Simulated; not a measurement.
# C4H3BrN2O at 3 levels of theory: results, times and hardware

C4H3BrN2O (SMILES O=Cc1cnc(Br)[nH]1) has 11 atoms, and is taken here as neutral and with spin multiplicity 1. A run at the CCSD(T)/def2-SVP level (145 basis functions) took 79 s, on 2 threads of an Arm Neoverse V2.

Neighbour distances include: C–Br 1.87 Å, C–O 1.23 Å, C–N 1.33 to 1.39 Å, C–C 1.40 to 1.46 Å. Single points, run with an electronic-structure code. Each run used 2 threads of an Arm Neoverse V2.
- MP2 (def2-TZVPP, 307 functions; 16 frozen orbitals): 17 s; energy −2911.02950 hartree, correlation energy −1.52786 hartree
- CCSD(T) (def2-SVP, 145 functions; 16 frozen orbitals): 79 s; energy −2910.11887 hartree, correlation energy −1.32071 hartree

No ratio is drawn from the two times, since the runs differ in settings.

Another geometry was used too. Neighbour distances include: C–Br 1.86 Å, C–O 1.20 Å, C–N 1.31 to 1.38 Å, C–C 1.38 to 1.45 Å. Single point, computed with an electronic-structure code. Settings: def2-SVP (145 functions); no search from other starts. r²SCAN-D4 took 3.3 s on 2 threads of an Arm Neoverse V2. Result: energy −2912.34943 hartree, HOMO–LUMO gap 3.72 eV.

The CCSD(T)/def2-SVP run was launched with `dft run input.yaml --threads 2 --pin off --max-ram 5220MiB --events-out events.jsonl --progress --plain --runs-dir runs`.

Times are wall-clock times, each measured once on a host shared with other jobs, which makes it rough. The program was a development build of December 2026, and later builds may differ in speed. Unless noted, its times include a search for a lower state from other starts. The results hold for the settings shown, and need not be converged.
